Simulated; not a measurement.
SnGeH2O at 2 levels of theory: results, times and hardware

SnGeH2O has 5 atoms, and is taken here with a charge of +1 and with spin multiplicity 2. A run at the r²SCAN-D4/def2-SVP level (82 basis functions) finished in 3.6 s, on 1 thread of an Intel Xeon at 2.7 GHz.

Neighbour distances: Sn–O 2.52 Å, Ge–O 1.61 Å. No bond of normal length joins SnGeO, H and H, which come within 1.59 Å. Single points, computed with an electronic-structure code. Settings: unrestricted. Each one ran with 1 thread of an Intel Xeon at 2.7 GHz.

Method     Basis                    Energy (hartree)  Wall time  Notes
r²SCAN-D4  def2-SVP (82 functions)  −2367.09031       3.6 s      no search from other starts; core potential
HF         STO-3G (52 functions)    −8089.67151       14 s

No cost ratio is given, since the runs differ in settings. ⟨S²⟩ of the unrestricted determinant reaches 1.36, against 0.75 for a pure spin state.

The r²SCAN-D4/def2-SVP run was launched with:
    dft run input.yaml --threads 1 --pin off --max-ram 2610MiB --events-out events.jsonl --progress --plain --runs-dir runs

Each time is the wall time of a single run on a shared host, where other jobs can slow it. The program was a development build of December 2026, and later builds may differ in speed. Unless noted, its times include a search for a lower state from other starts. The results hold for the settings shown, and need not be converged.
